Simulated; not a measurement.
# C5H6ClNS: results and run times by method

C5H6ClNS (SMILES CSc1cc[nH]c1Cl) has 14 atoms, and is taken here as neutral and with spin multiplicity 1. A run at the r²SCAN-D4/def2-SVP level (150 basis functions) took 0.72 s, on 4 threads of an AMD EPYC 9R45 (Zen 5). Every run below took under ten seconds.

Neighbour distances include: C–Cl 1.71 Å, C–S 1.76 to 1.82 Å, C–N 1.36 Å, C–C 1.36 to 1.42 Å. Single points, run with an electronic-structure code. Each one ran with 4 threads of an AMD EPYC 9R45 (Zen 5).
- r²SCAN-D4 (def2-SVP, 150 functions; no search from other starts): 0.72 s; energy −1106.62397 hartree
- HF (STO-3G, 54 functions): 0.14 s; energy −1091.98687 hartree

No cost ratio is given, since the runs differ in settings.

The r²SCAN-D4/def2-SVP run was launched with `dft run input.yaml --threads 4 --pin off --max-ram 7830MiB --events-out events.jsonl --progress --plain --runs-dir runs`.

Each time is the wall time of a single run on a host shared with other jobs, which makes it rough. The program was a development build of December 2026, and later builds may differ in speed. Unless noted, its times include a search for a lower state from other starts. The results hold for the settings shown, and need not be converged.
